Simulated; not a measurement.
# How long does r²SCAN take for Si2NHF?

Si2NHF (SMILES [N-]=[Si](F)[SiH]) has 5 atoms, and is taken here with a charge of −1 and with spin multiplicity 3, which need not be its ground state. A run at the r²SCAN-D4/def2-SVPD level (99 basis functions) took 2.5 s, on 1 thread of an Intel Xeon 6975P-C (Granite Rapids). Every run below took under ten seconds.

Neighbour distances: Si–Si 2.23 Å, Si–F 1.72 Å, Si–N 1.59 Å, Si–H 1.53 Å. Single points, computed with an electronic-structure code. Settings: unrestricted. Each one ran with 1 thread of an Intel Xeon 6975P-C (Granite Rapids).
- r²SCAN-D4 (def2-SVPD, 99 functions; no search from other starts): 2.5 s; energy −733.74788 hartree
- HF (STO-3G, 29 functions): 0.28 s; energy −723.27125 hartree

No ratio is drawn from the two times, since the runs differ in settings. ⟨S²⟩ of the unrestricted determinant reaches 2.44, against 2.00 for a pure spin state.

The r²SCAN-D4/def2-SVPD run was launched with `dft run input.yaml --threads 1 --pin off --max-ram 2610MiB --events-out events.jsonl --progress --plain --runs-dir runs`.

Each time is the wall time of a single run on a shared host, where other jobs can slow it. The times of the program are those of a development build of December 2026. Unless noted, its times include a search for a lower state from other starts. Results belong to these settings; their convergence is not shown here.
